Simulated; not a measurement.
# Zn32S33 at 2 levels of theory: results, times and hardware

The system is a supercell of composition Zn32S33 with a charge of +1 per cell. A run at the HSE06 level (65 atoms, 1×1×1 shifted k mesh) finished in 70 s, on one NVIDIA GB300 GPU and 8 threads of an Arm Neoverse V2. Every run below took under five minutes.

Cell: 65 atoms, edges of 10.713 Å, angles of 90°, 18.91 Å³ per atom. Single point with forces, populations and analysis of states, computed with an electronic-structure code. Settings: plane waves to 420 eV with PAW; a 1×1×1 shifted k mesh; spin-polarised; symmetry off. HSE06 took 70 s on one NVIDIA GB300 GPU and 8 threads of an Arm Neoverse V2. Result: largest force 0.722 eV/Å.

At one k point in this cell, the results of HSE06 may be off. The forces show that the atoms are well away from equilibrium.

Starting cell: 65 atoms, edges of 10.713 Å, angles of 90°, 18.91 Å³ per atom. Its atoms' positions may differ from those above. Relaxation of the atoms, run with an electronic-structure code. Further output: populations. Settings: plane waves to 420 eV with PAW; a 1×1×1 shifted k mesh; spin-polarised; symmetry off. PBEsol took 27 s on one NVIDIA GB300 GPU and 8 threads of an Arm Neoverse V2. Result: gap 0.34 eV, net moment 1.00 μB.

The HSE06 run was launched with `dft run in.yaml --threads 8 --pin off --max-ram 118750MiB --runs-dir r --events-out ev --progress --plain --backend cuda --devices 0,`.

Each time is the wall time of a single run on a shared host, where other jobs can slow it. Other jobs may have used the GPU too. The times of the program are those of a development build of December 2026. With spin, its times can include a search for a lower state. Gaps lie between the cell's highest filled and lowest empty level on the k mesh. The results hold for the settings shown, and need not be converged.
